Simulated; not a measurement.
# What PBEsol and r²SCAN cost for Na31VF32

The system is a supercell of composition Na31VF32 with a charge of −1 per cell. A run at the r²SCAN level (64 atoms, 1×1×1 shifted k mesh) finished in 4.9 s, on one NVIDIA GB200 GPU and 8 threads of an Arm Neoverse V2.

Cell: 64 atoms, edges of 9.260 Å, angles of 90°, 12.41 Å³ per atom. Single point with forces, populations and analysis of states, run with an electronic-structure code. Settings: plane waves to 500 eV with PAW; a 1×1×1 shifted k mesh; spin-polarised; symmetry off. r²SCAN took 4.9 s on one NVIDIA GB200 GPU and 8 threads of an Arm Neoverse V2. Result: gap 0.76 eV, largest force 0.153 eV/Å, net moment 3.00 μB.

Starting cell: 64 atoms, edges of 9.260 Å, angles of 90°, 12.41 Å³ per atom. Its atoms' positions may differ from those above. Relaxation of the atoms, run with an electronic-structure code. Further output: populations. Settings: plane waves to 420 eV with PAW; a 1×1×1 shifted k mesh; spin-polarised; symmetry off. PBEsol took 9.9 s on one NVIDIA GB200 GPU and 8 threads of an Arm Neoverse V2. Result: gap 0.48 eV, net moment 3.00 μB.

The r²SCAN run was launched with `dft run in.yaml --threads 8 --pin off --max-ram 118750MiB --runs-dir r --events-out ev --progress --plain --backend cuda --devices 0, --max-vram 170GiB`.

Times are wall-clock times, each measured once on a shared host, where other jobs can slow it. Other jobs may have used the GPU too. The times of the program are those of a development build of December 2026. With spin, its times can include a search for a lower state. Gaps lie between the cell's highest filled and lowest empty level on the k mesh. The results hold for the settings shown, and need not be converged.
